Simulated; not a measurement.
# How long does r²SCAN take for FeCo?

The system is a crystal of composition FeCo. A run at the r²SCAN level (2 atoms, 18×18×10 k mesh) took 2.1 min, on 1 thread of an Intel Xeon 6975P-C (Granite Rapids).

Cell: 2 atoms, space group Cmmm, edges of 2.466, 2.466 and 4.005 Å, angles of 90°, 90° and 110°, 11.44 Å³ per atom. Single points with forces, stress and populations, run with an electronic-structure code. Settings: spin-polarised.

| Method | Basis | k mesh | Gap (eV) | Pressure (GPa) | Net moment (μB) | Wall time | Hardware | Notes |
| --- | --- | --- | --- | --- | --- | --- | --- | --- |
| PBE | PAW, 420 eV | 14×14×8 | none | 0.1 | 4.37 | 74 s | 1 thread, Intel Xeon at 2.5 GHz (Skylake/Cascade Lake) | also fields on a grid |
| PBEsol | PAW, 420 eV | 18×18×10 | none | −9.3 | 4.37 | 69 s | 1 thread, Intel Xeon 6975P-C (Granite Rapids) | also bands on a path, DOS and Bader charges |
| r²SCAN | PAW, 500 eV | 18×18×10 | none | −1.4 | 4.69 | 2.1 min | 1 thread, Intel Xeon 6975P-C (Granite Rapids) | also bands on a path, DOS and Bader charges |

No ratio to PBE is drawn for r²SCAN, since the runs differ in hardware and settings.

The r²SCAN run was launched with `dft run input.yaml --threads 1 --pin off --max-ram 2560MiB --backend cpu --events-out ev --progress --plain --runs-dir out`.

Each time is the wall time of a single run on a host shared with other jobs, which makes it rough. The program was a development build of December 2026, and later builds may differ in speed. With spin, its times can include a search for a lower state. Some runs may not have reached the lowest state. Results belong to these settings; their convergence is not shown here.
